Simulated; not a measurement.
# What PBE and CCSD(T) cost for CH3FMgSi

CH3FMgSi has 7 atoms, and is taken here as neutral and with spin multiplicity 1. A run at the CCSD(T)/def2-TZVPP level (178 basis functions) finished in 66 s, on 2 threads of an Intel Xeon Platinum 8259CL (Cascade Lake).

Neighbour distances include: Si–F 1.59 Å, Si–C 1.68 Å, Mg–C 2.04 Å, Si–H 1.48 Å. Single points, run with an electronic-structure code. Settings: def2-TZVPP (178 functions). Hardware for each run: 2 threads of an Intel Xeon Platinum 8259CL (Cascade Lake).
- PBE-D4: 2.6 s; energy −628.96666 hartree
- r²SCAN-D4: 4.1 s; energy −629.26928 hartree
- B3LYP-D4: 3.4 s; energy −629.44173 hartree
- PBE0-D4: 3.3 s; energy −629.01403 hartree, HOMO–LUMO gap 5.78 eV
- ωB97M-V: 10 s; energy −629.31001 hartree
- CCSD(T) (8 frozen orbitals): 66 s; energy −628.44464 hartree, correlation energy −0.79025 hartree

With matching settings and hardware, r²SCAN-D4 took about 1.6 times as long as PBE-D4, ωB97M-V about 3.8 times and CCSD(T) about 25 times.

The CCSD(T) run was launched with `dft run in.yaml --threads 2 --pin off --events-out ev --progress --plain --max-ram 4352MiB`.

Each time is the wall time of a single run on a shared host, where other jobs can slow it. The times of the program are those of a development build of December 2026. Unless noted, its times include a search for a lower state from other starts. Results belong to these settings; their convergence is not shown here.
